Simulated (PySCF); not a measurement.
Timings for C5H6F3N: BP86 and PBE0

C5H6F3N (SMILES [H]N=CC=CCC(F)(F)F) has 15 atoms, and is taken here as neutral and with spin multiplicity 1. A TDDFT calculation at the PBE0/def2-SVPD level (237 basis functions) needed 50 s in PySCF, on 1 thread of an Arm Neoverse V1. Every run below took under a minute.

Neighbour distances include: C–F 1.34 Å, C–N 1.26 Å, C–C 1.33 to 1.52 Å, N–H 1.02 Å. TDDFT calculations with polarisability, computed with PySCF 2.14.0 (with in-house routines). Settings: def2-SVPD (237 functions); density fitting. Hardware for each run: 1 thread of an Arm Neoverse V1.

Method  Lowest singlet excitation (eV)  HOMO–LUMO gap (eV)  Wall time  Notes
BP86    4.15                            3.86                30 s       3 singlets and 5 triplets; Tamm–Dancoff; continuum solvent, acetone
PBE0    4.41                            6.10                50 s       6 singlets and 2 triplets

No cost ratio is given, since the runs differ in settings.

Each time is the wall time of a single run on a shared host, where other jobs can slow it. Results belong to these settings; their convergence is not shown here.
